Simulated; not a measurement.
# The cost of calculations on VN4H12Br2

VN4H12Br2 has 19 atoms, and is taken here with a charge of +2 and with spin multiplicity 2. A run at the PBE0-D4/def2-TZVP level (337 basis functions) finished in 1.9 min, on 4 threads of an AMD EPYC 7R43 (Zen 3).

Neighbour distances: V–Br 2.41 Å, V–N 2.18 to 2.22 Å, N–H 1.02 to 1.03 Å. Single points, computed with an electronic-structure code. Settings: def2-TZVP (337 functions); unrestricted; no search from other starts. Each run used 4 threads of an AMD EPYC 7R43 (Zen 3).

| Method | Energy (hartree) | Wall time | Notes |
| --- | --- | --- | --- |
| PBE-D4 | −6317.01368 | 18 s | started from an earlier run |
| r²SCAN-D4 | −6318.09188 | 38 s | started from an earlier run |
| PBE0-D4 | −6317.19057 | 1.9 min |  |

No ratio to PBE-D4 is drawn for r²SCAN-D4 or PBE0-D4, because of different settings or a start from an earlier run.

The PBE0-D4 run was launched with `dft run in.yaml --threads 4 --pin off --events-out ev --progress --plain --max-ram 9574MiB`.

Each time is the wall time of a single run on a shared host, where other jobs can slow it. The program was a development build of December 2026, and later builds may differ in speed. The results hold for the settings shown, and need not be converged.
